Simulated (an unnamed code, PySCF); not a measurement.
# The cost of calculations on C3H7P

C3H7P (SMILES CC=CP) has 11 atoms, and is taken here as neutral and with spin multiplicity 1.

Neighbour distances: C–P 1.82 Å, C–C 1.33 to 1.49 Å, P–H 1.39 Å, C–H 1.08 to 1.09 Å. Single points, computed with the unnamed code. Hardware for each run: 2 threads of an Intel Xeon at 2.7 GHz.
- r²SCAN-D4 (def2-SVP, 95 functions; no search from other starts): 1.6 s; energy −459.55125 hartree
- HF (STO-3G, 31 functions): 0.25 s; energy −453.15999 hartree

No cost ratio is given, since the runs differ in settings.

Another geometry was used too. Neighbour distances: C–P 1.83 Å, C–C 1.33 to 1.49 Å, P–H 1.40 Å, C–H 1.08 to 1.09 Å. TDDFT calculation with polarisability, computed with PySCF 2.14.0 (with in-house routines). Settings: def2-SVPD (140 functions); density fitting; PBE0 (8 singlets and 3 triplets). Result: lowest singlet excitation 5.50 eV, HOMO–LUMO gap 6.90 eV.

The r²SCAN-D4/def2-SVP run was launched with `dft run input.yaml --threads 2 --pin off --max-ram 4350MiB --events-out events.jsonl --progress --plain --runs-dir runs`.

Times are wall-clock times, each measured once on a shared host, where other jobs can slow it. The unnamed code was a development build of December 2026, and later builds may differ in speed. Unless noted, its times include a search for a lower state from other starts. Results belong to these settings; their convergence is not shown here.
